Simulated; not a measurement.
# What PBE and MP2 cost for GeHIF

GeHIF (SMILES [F][GeH][I]) has 4 atoms, and is taken here as neutral and with spin multiplicity 4, which need not be its ground state. A run at the MP2/def2-SVPD level (104 basis functions) took 40 s, on 1 thread of an Arm Neoverse V2.

Neighbour distances: Ge–I 2.51 Å, Ge–F 1.74 Å, Ge–H 1.56 Å. Single points, run with an electronic-structure code. Settings: def2-SVPD (104 functions); unrestricted; core potential. Hardware for each run: 1 thread of an Arm Neoverse V2.
- BLYP: 40 s; energy −2474.65440 hartree
- PBE: 37 s; energy −2474.24168 hartree
- HF: 42 s; energy −2471.56036 hartree
- MP2 (14 frozen orbitals): 40 s; energy −2472.08188 hartree, correlation energy −0.52152 hartree

No ratio to PBE is drawn for MP2, because of searches for a lower state.

Neighbour distances: Ge–I 2.51 Å, Ge–F 1.74 Å, Ge–H 1.56 Å. Single point, run with an electronic-structure code. Settings: def2-SVP (77 functions); restricted open-shell; density fitting; core potential. B97 took 9.5 s on 4 threads of an Arm Neoverse V2. Result: energy −2474.52484 hartree.

The MP2/def2-SVPD run was launched with `dft run run.yaml --threads 1 --pin off --max-ram 2610MiB --events-out events.jsonl --progress --plain --runs-dir runs`.

Times are wall-clock times, each measured once on a shared host, where other jobs can slow it. The times of the program are those of a development build of December 2026. Unless noted, its times include a search for a lower state from other starts. The results hold for the settings shown, and need not be converged.
